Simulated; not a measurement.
Timings for Cu2Cd2O: PBE and r²SCAN

The system is a crystal of composition Cu2Cd2O. A run at the r²SCAN level (5 atoms, 12×12×4 k mesh) needed 43 s, on 1 thread of an Arm Neoverse V2. Every run below took under five minutes.

Cell: 5 atoms, space group P-3m1, edges of 3.174, 3.174 and 8.704 Å, angles of 90°, 90° and 120°, 15.19 Å³ per atom. Single points with forces and stress, computed with an electronic-structure code. Settings: a 12×12×4 k mesh; no spin polarisation. Each run used 1 thread of an Arm Neoverse V2.

Method  Basis        Gap (eV)  Pressure (GPa)  Largest force (eV/Å)  Wall time  Notes
PBE     PAW, 420 eV  none      0.0             0.009                 72 s       also bands on a path, DOS, Bader charges, populations and fields on a grid
r²SCAN  PAW, 500 eV  none      −4.1            0.105                 43 s

No cost ratio is given, since the runs differ in settings.

The r²SCAN run was launched with:
    dft run input.yaml --threads 1 --pin off --max-ram 2560MiB --backend cpu --events-out ev --progress --plain --runs-dir out

Times are wall-clock times, each measured once on a shared host, where other jobs can slow it. The program was a development build of December 2026, and later builds may differ in speed. Results belong to these settings; their convergence is not shown here.
